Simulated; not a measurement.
# What PBE and BHLYP cost for BPNH6F

BPNH6F has 10 atoms, and is taken here as neutral and with spin multiplicity 1. A geometry optimisation at the BHLYP/def2-SVP level (90 basis functions) needed 23 s, on 2 threads of an Arm Neoverse V1. Every run below took under five minutes.

Neighbour distances at the start include: B–P 1.92 Å, B–F 1.34 Å, B–N 1.39 Å, P–H 1.42 Å. No bond of normal length joins BPNH4F and H2, which come within 2.40 Å. Geometry optimisation, computed with an electronic-structure code. Settings: def2-SVP (90 functions). BHLYP took 23 s on 2 threads of an Arm Neoverse V1. Result: energy −524.14596 hartree, dipole 2.81 D.

Neighbour distances at the start include: B–P 1.93 Å, B–F 1.35 Å, B–N 1.41 Å, P–H 1.43 Å. No bond of normal length joins BPNH4F and H2, which come within 2.16 Å. Geometry optimisation, run with an electronic-structure code. Settings: 6-31G* (76 functions). PBE-D4 took 2.4 min on 1 thread of an Arm Neoverse N1. Result: energy −524.07961 hartree, dipole 2.77 D.

The BHLYP/def2-SVP run was launched with `dft run input.yaml --threads 2 --pin off --max-ram 3072MiB --backend cpu --events-out ev --progress --plain --runs-dir out`.

Times are wall-clock times, each measured once on a host shared with other jobs, which makes it rough. The times of the program are those of a development build of December 2026. Unless noted, its times include a search for a lower state from other starts. The results hold for the settings shown, and need not be converged.
